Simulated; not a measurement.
How long does CCSD(T) take for C3H8BGa?

C3H8BGa (SMILES [CH3][GaH][B]1CC1) has 13 atoms, and is taken here as neutral and with spin multiplicity 1. A run at the CCSD(T)/def2-TZVPP level (284 basis functions) needed 6.7 min, on 4 threads of an Arm Neoverse V1. Every run below took under ten minutes.

Neighbour distances include: Ga–C 1.97 Å, Ga–B 2.03 Å, C–C 1.51 Å, B–C 1.55 Å. Single points, computed with an electronic-structure code. Each run used 4 threads of an Arm Neoverse V1.

Method        Basis                       Energy (hartree)  Correlation energy (hartree)  HOMO–LUMO gap (eV)  Dipole (D)  Wall time  Notes
LDA           def2-TZVPP (284 functions)  −2064.37501       –                             3.45                –           1.8 s
revPBE-D4     def2-TZVPP (284 functions)  −2068.67036       –                             3.59                –           2.9 s
B97M-V        def2-TZVPP (284 functions)  −2068.47777       –                             4.13                –           14 s
r²SCAN-D4     def2-TZVPP (284 functions)  −2068.72467       –                             4.07                0.84        7.5 s      also forces
CAM-B3LYP-D4  def2-TZVPP (284 functions)  −2068.85962       –                             8.11                –           7.0 s
HSE06-D4      def2-TZVPP (284 functions)  −2068.38474       –                             4.87                –           6.5 s
PBE0-D4       def2-TZVPP (284 functions)  −2068.39557       –                             5.65                –           5.5 s
B2PLYP        def2-TZVPP (284 functions)  −2068.31452       –                             –                   –           9.5 s      13 frozen orbitals
MP2           def2-QZVPP (557 functions)  −2067.35119       −1.12607                      –                   –           47 s       13 frozen orbitals
RPA@PBE       def2-TZVPP (284 functions)  −2067.51595       −1.40273                      –                   –           8.0 s      13 frozen orbitals
CCSD(T)       def2-TZVPP (284 functions)  −2067.09800       −0.91940                      –                   –           6.7 min    13 frozen orbitals

On like hardware and at like settings, B2PLYP/def2-TZVPP took about 5.3 times as long as LDA/def2-TZVPP, RPA@PBE/def2-TZVPP about 4.4 times and CCSD(T)/def2-TZVPP about 220 times. No ratio to LDA/def2-TZVPP is drawn for r²SCAN-D4/def2-TZVPP or MP2/def2-QZVPP, since the runs differ in settings.

The CCSD(T)/def2-TZVPP run was launched with:
    dft run in.yaml --threads 4 --pin off --events-out ev --progress --plain --max-ram 10444MiB

Times are wall-clock times, each measured once on a host shared with other jobs, which makes it rough. The program was a development build of December 2026, and later builds may differ in speed. Unless noted, its times include a search for a lower state from other starts. The results hold for the settings shown, and need not be converged.
